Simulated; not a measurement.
# BeSi53O108: results and run times by method

The system is a supercell of composition BeSi53O108 with a charge of −1 per cell. A run at the HSE06 level (162 atoms, 1×1×1 shifted k mesh) took 4.6 min, on one NVIDIA GB300 GPU and 8 threads of an Arm Neoverse V2.

Cell: 162 atoms, edges of 14.852, 14.852 and 10.886 Å, angles of 90°, 90° and 120°, 12.84 Å³ per atom. Single point with forces, populations and analysis of states, run with an electronic-structure code. Settings: plane waves to 420 eV with PAW; a 1×1×1 shifted k mesh; spin-polarised; symmetry off. HSE06 took 4.6 min on one NVIDIA GB300 GPU and 8 threads of an Arm Neoverse V2. Result: gap 0.91 eV, largest force 0.396 eV/Å, net moment 1.00 μB.

Starting cell: 162 atoms, edges of 14.852, 14.852 and 10.886 Å, angles of 90°, 90° and 120°, 12.84 Å³ per atom. Its atoms' positions may differ from those above. Relaxation of the atoms, computed with an electronic-structure code. Further output: populations. Settings: plane waves to 420 eV with PAW; a 1×1×1 shifted k mesh; spin-polarised; symmetry off. PBEsol took 37 s on one NVIDIA GB300 GPU and 8 threads of an Arm Neoverse V2. Result: gap 0.20 eV, net moment 1.00 μB.

The HSE06 run was launched with `dft run in.yaml --threads 8 --pin off --max-ram 118750MiB --runs-dir r --events-out ev --progress --plain --backend cuda --devices 0,`.

Times are wall-clock times, each measured once on a host shared with other jobs, which makes it rough. Other jobs may have used the GPU too. The program was a development build of December 2026, and later builds may differ in speed. With spin, its times can include a search for a lower state. Gaps lie between the cell's highest filled and lowest empty level on the k mesh. The results hold for the settings shown, and need not be converged.
